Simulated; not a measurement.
What PBE and CCSD(T) cost for SnH2O

SnH2O has 4 atoms, and is taken here as neutral and with spin multiplicity 1. A run at the CCSD(T)/def2-TZVPP level (109 basis functions) needed 4.1 s, on 2 threads of an Intel Xeon 6975P-C (Granite Rapids). Every run below took under ten seconds.

Neighbour distances: Sn–O 1.98 Å, Sn–H 1.79 Å, O–H 0.96 Å. Single points, computed with an electronic-structure code. Settings: core potential. Each one ran with 2 threads of an Intel Xeon 6975P-C (Granite Rapids).

Method     Basis                       Energy (hartree)  Correlation energy (hartree)  HOMO–LUMO gap (eV)  Wall time  Notes
LDA        def2-TZVPP (109 functions)  −289.87775        –                             –                   0.45 s
PBE-D4     def2-TZVPP (109 functions)  −290.68845        –                             –                   0.80 s
B97M-V     def2-TZVPP (109 functions)  −290.74400        –                             –                   2.2 s
r²SCAN-D4  def2-TZVPP (109 functions)  −290.80932        –                             –                   1.1 s
B3LYP-D4   def2-TZVPP (109 functions)  −290.85043        –                             –                   0.80 s
PBE0-D4    def2-TZVPP (109 functions)  −290.69076        –                             4.39                0.65 s
ωB97M-V    def2-TZVPP (109 functions)  −290.69254        –                             –                   2.8 s
B2PLYP     def2-TZVPP (109 functions)  −290.51172        –                             –                   1.6 s      5 frozen orbitals
MP2        def2-QZVPP (199 functions)  −290.21417        −0.79156                      –                   3.3 s      5 frozen orbitals
RPA@PBE    def2-TZVPP (109 functions)  −290.20539        −0.82403                      –                   1.8 s      5 frozen orbitals
CCSD(T)    def2-TZVPP (109 functions)  −289.99437        −0.57765                      –                   4.1 s      5 frozen orbitals

With matching settings and hardware, B2PLYP/def2-TZVPP took about 0.72 times as long as B97M-V/def2-TZVPP, RPA@PBE/def2-TZVPP about 0.79 times and CCSD(T)/def2-TZVPP about 1.9 times. A ratio under one can come from fewer iterations or a quieter host. No ratio to B97M-V/def2-TZVPP is drawn for B3LYP-D4/def2-TZVPP, PBE0-D4/def2-TZVPP or MP2/def2-QZVPP, because of different settings or a very short run.

The CCSD(T)/def2-TZVPP run was launched with:
    dft run in.yaml --threads 2 --pin off --events-out ev --progress --plain --max-ram 4352MiB

Times are wall-clock times, each measured once on a host shared with other jobs, which makes it rough. The times of the program are those of a development build of December 2026. Unless noted, its times include a search for a lower state from other starts. The results hold for the settings shown, and need not be converged.
